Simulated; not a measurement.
# The cost of calculations on MgGa64As64

The system is a supercell of composition MgGa64As64. A run at the HSE06 level (129 atoms, 1×1×1 shifted k mesh) finished in 6.2 min, on one NVIDIA GB300 GPU and 8 threads of an Arm Neoverse V2. Every run below took under ten minutes.

Cell: 129 atoms, edges of 16.009 Å, angles of 60°, 22.49 Å³ per atom. Single point with forces, populations and analysis of states, computed with an electronic-structure code. Settings: plane waves to 420 eV with PAW; a 1×1×1 shifted k mesh; no spin polarisation; symmetry off. HSE06 took 6.2 min on one NVIDIA GB300 GPU and 8 threads of an Arm Neoverse V2. Result: largest force 0.114 eV/Å.

At one k point in this cell, the results of HSE06 may be off.

Starting cell: 129 atoms, edges of 16.009 Å, angles of 60°, 22.49 Å³ per atom. Its atoms' positions may differ from those above. Relaxation of the atoms, computed with an electronic-structure code. Further output: populations. Settings: plane waves to 420 eV with PAW; a 1×1×1 shifted k mesh; no spin polarisation; symmetry off. PBEsol took 24 s on one NVIDIA GB300 GPU and 8 threads of an Arm Neoverse V2. Result: gap 0.19 eV.

The HSE06 run was launched with `dft run in.yaml --threads 8 --pin off --max-ram 118750MiB --runs-dir r --events-out ev --progress --plain --backend cuda --devices 0,`.

Each time is the wall time of a single run on a shared host, where other jobs can slow it. Other jobs may have used the GPU too. The times of the program are those of a development build of December 2026. Gaps lie between the cell's highest filled and lowest empty level on the k mesh. Results belong to these settings; their convergence is not shown here.
